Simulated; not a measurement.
C2H10In2SSi: results and run times by method

C2H10In2SSi (SMILES C[S][In]([CH3])[SiH2][InH2]) has 16 atoms, and is taken here as neutral and with spin multiplicity 1. A run at the CCSD(T)/def2-TZVPP level (386 basis functions) finished in 52 s, on one NVIDIA H100 GPU and 2 threads of an AMD EPYC 7R13 (Zen 3). Every run below took under a minute.

Neighbour distances include: In–S 2.41 Å, In–Si 2.56 to 2.58 Å, In–C 2.15 Å, C–S 1.81 Å. Single points, run with an electronic-structure code. Settings: core potential. Each one ran with one NVIDIA H100 GPU and 2 threads of an AMD EPYC 7R13 (Zen 3).

Method     Basis                       Energy (hartree)  Correlation energy (hartree)  HOMO–LUMO gap (eV)  Dipole (D)  Wall time  Notes
LDA        def2-TZVPP (386 functions)  −1146.29287       –                             3.02                –           4.1 s
BLYP-D4    def2-TZVPP (386 functions)  −1150.12784       –                             3.11                –           4.1 s
B97M-V     def2-TZVPP (386 functions)  −1150.09097       –                             3.54                –           6.0 s
r²SCAN-D4  def2-TZVPP (386 functions)  −1150.29604       –                             3.59                1.22        7.0 s      also forces
BHLYP-D4   def2-TZVPP (386 functions)  −1150.05664       –                             6.48                –           7.5 s
HSE06-D4   def2-TZVPP (386 functions)  −1149.88279       –                             4.22                –           7.5 s
PBE0-D4    def2-TZVPP (386 functions)  −1149.90581       –                             4.97                –           6.0 s
PBE-QIDH   def2-TZVPP (386 functions)  −1149.30006       –                             –                   –           8.5 s      20 frozen orbitals
MP2        def2-QZVPP (718 functions)  −1148.20276       −1.67334                      –                   –           14 s       20 frozen orbitals
RPA@PBE    def2-TZVPP (386 functions)  −1148.41766       −2.00982                      –                   –           6.0 s      20 frozen orbitals
CCSD(T)    def2-TZVPP (386 functions)  −1147.85829       −1.35510                      –                   –           52 s       20 frozen orbitals

No ratio to LDA/def2-TZVPP is drawn for the higher levels, because of different settings or a GPU on a shared host.

The CCSD(T)/def2-TZVPP run was launched with:
    dft run in.yaml --threads 2 --pin off --events-out ev --progress --plain --max-ram 32768MiB --backend cuda --devices 0, --max-vram 18GiB

Each time is the wall time of a single run on a host shared with other jobs, which makes it rough. Other jobs may have used the GPU too. The program was a development build of December 2026, and later builds may differ in speed. Unless noted, its times include a search for a lower state from other starts. The results hold for the settings shown, and need not be converged.
